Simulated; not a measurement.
The cost of calculations on BNH5Cl

The system is a crystal of composition BNH5Cl. A run at the r²SCAN level (16 atoms, 7×7×4 k mesh) took 80 s, on 1 thread of an Arm Neoverse V2. Every run below took under five minutes.

Cell: 16 atoms, space group Cmc2_1, edges of 4.682, 4.682 and 8.671 Å, angles of 90°, 90° and 82°, 11.76 Å³ per atom. Single points with forces, stress, populations and field gradients, computed with an electronic-structure code. Settings: a 7×7×4 k mesh; no spin polarisation. Each run used 1 thread of an Arm Neoverse V2.

Method  Basis        Gap (eV)  Pressure (GPa)  Largest force (eV/Å)  Wall time  Notes
PBE     PAW, 420 eV  5.40      0.0             0.119                 39 s
r²SCAN  PAW, 500 eV  5.95      −1.6            0.264                 80 s       also fields on a grid

No ratio is drawn from the two times, since the runs differ in settings.

The r²SCAN run was launched with:
    dft run input.yaml --threads 1 --pin off --max-ram 2560MiB --backend cpu --events-out ev --progress --plain --runs-dir out

Each time is the wall time of a single run on a shared host, where other jobs can slow it. The program was a development build of December 2026, and later builds may differ in speed. Gaps are read on the k mesh, which can miss the band edges. The results hold for the settings shown, and need not be converged.
